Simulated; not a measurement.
# How long does r²SCAN take for C3H10BPS?

C3H10BPS (SMILES CSC(C)BP) has 16 atoms, and is taken here as neutral and with spin multiplicity 1. A run at the r²SCAN-D4/def2-SVP level (142 basis functions) needed 0.95 s, on 4 threads of an Intel Xeon 6975P-C (Granite Rapids). Every run below took under ten seconds.

Neighbour distances include: C–S 1.81 to 1.85 Å, B–P 1.85 Å, C–C 1.53 Å, B–C 1.58 Å. Single points, computed with an electronic-structure code. Hardware for each run: 4 threads of an Intel Xeon 6975P-C (Granite Rapids).

| Method | Basis | Energy (hartree) | Wall time | Notes |
| --- | --- | --- | --- | --- |
| r²SCAN-D4 | def2-SVP (142 functions) | −884.22917 | 0.95 s | no search from other starts |
| HF | STO-3G (48 functions) | −872.50780 | 0.20 s |  |

No cost ratio is given, since the runs differ in settings.

The r²SCAN-D4/def2-SVP run was launched with `dft run input.yaml --threads 4 --pin off --max-ram 7830MiB --events-out events.jsonl --progress --plain --runs-dir runs`.

Times are wall-clock times, each measured once on a host shared with other jobs, which makes it rough. The times of the program are those of a development build of December 2026. Unless noted, its times include a search for a lower state from other starts. Results belong to these settings; their convergence is not shown here.
